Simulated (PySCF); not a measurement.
# How long does B3LYP take for PrH5O4?

PrH5O4 has 10 atoms, and is taken here with a charge of +1 and with spin multiplicity 1. A run at the B3LYP level (111 basis functions) took 7.0 s in PySCF, on 2 threads of an Arm Neoverse V1, building on an earlier run. Every run below took under a minute.

Neighbour distances: Pr–O 2.01 to 2.44 Å, O–H 0.96 to 0.97 Å. Single points with forces, run with PySCF 2.14.0. Settings: Pr lcecp-2-SVP with ECP47, O def2-SVP, H def2-SVP (111 functions); density fitting; one f electron in the core, outside the multiplicity; started from an earlier run. Hardware for each run: 2 threads of an Arm Neoverse V1.

| Method | Energy (hartree) | HOMO–LUMO gap (eV) | Wall time |
| --- | --- | --- | --- |
| TPSS | −342.96937 | 5.96 | 12 s |
| B3LYP | −342.94590 | 7.50 | 7.0 s |

No ratio is drawn from the two times, because of a start from an earlier run.

The B3LYP run was launched with `OMP_NUM_THREADS=2 python run.py`.

Each time is the wall time of a single run on a shared host, where other jobs can slow it. Results belong to these settings; their convergence is not shown here.
